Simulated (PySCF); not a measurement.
# How long does PBE0 take for C7H12Si?

C7H12Si (SMILES CCC[SiH]1C=CC=C1) has 20 atoms, and is taken here as neutral and with spin multiplicity 1. An NMR calculation at the PBE0/pcSseg-1 level (203 basis functions) needed 37 s in PySCF, on 1 thread of an AMD EPYC 7R43 (Zen 3).

Neighbour distances: Si–C 1.88 to 1.89 Å, C–C 1.35 to 1.53 Å, Si–H 1.50 Å, C–H 1.09 to 1.10 Å. TDDFT calculation with polarisability, run with PySCF 2.14.0 (with in-house routines). Settings: def2-SVPD (260 functions); density fitting; continuum solvent, acetonitrile. ωB97X-D (6 singlets) took 62 s on 1 thread of an AMD EPYC 7R43 (Zen 3). Result: lowest singlet excitation 4.45 eV, HOMO–LUMO gap 8.82 eV.

The geometry is the same as above. NMR calculation, run with PySCF 2.14.0 (with in-house routines). Settings: pcSseg-1 (203 functions); density fitting; continuum solvent, acetonitrile. PBE0 took 37 s on 1 thread of an AMD EPYC 7R43 (Zen 3). Result: mean C shielding 91.6 ppm, mean H shielding 27.92 ppm, HOMO–LUMO gap 5.25 eV.

Times are wall-clock times, each measured once on a shared host, where other jobs can slow it. Results belong to these settings; their convergence is not shown here.
